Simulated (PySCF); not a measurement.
# P4F6: results and run times by method

P4F6 (SMILES FP(F)P(P(F)F)P(F)F) has 10 atoms, and is taken here as neutral and with spin multiplicity 1. An NMR calculation at the PBE0/pcSseg-1 level (198 basis functions) needed 37 s in PySCF, on 1 thread of an Intel Xeon Platinum 8259CL (Cascade Lake). Every run below took under a minute.

Neighbour distances: P–P 2.26 Å, P–F 1.60 to 1.62 Å. NMR calculations, computed with PySCF 2.14.0 (with in-house routines). Settings: pcSseg-1 (198 functions); density fitting; continuum solvent, chloroform. Each one ran with 1 thread of an Intel Xeon Platinum 8259CL (Cascade Lake).
- PBE0: 37 s; HOMO–LUMO gap 5.81 eV
- WP04: 36 s; HOMO–LUMO gap 5.03 eV
- ωB97X-D: 50 s; HOMO–LUMO gap 9.30 eV

Times are wall-clock times, each measured once on a shared host, where other jobs can slow it. The results hold for the settings shown, and need not be converged.
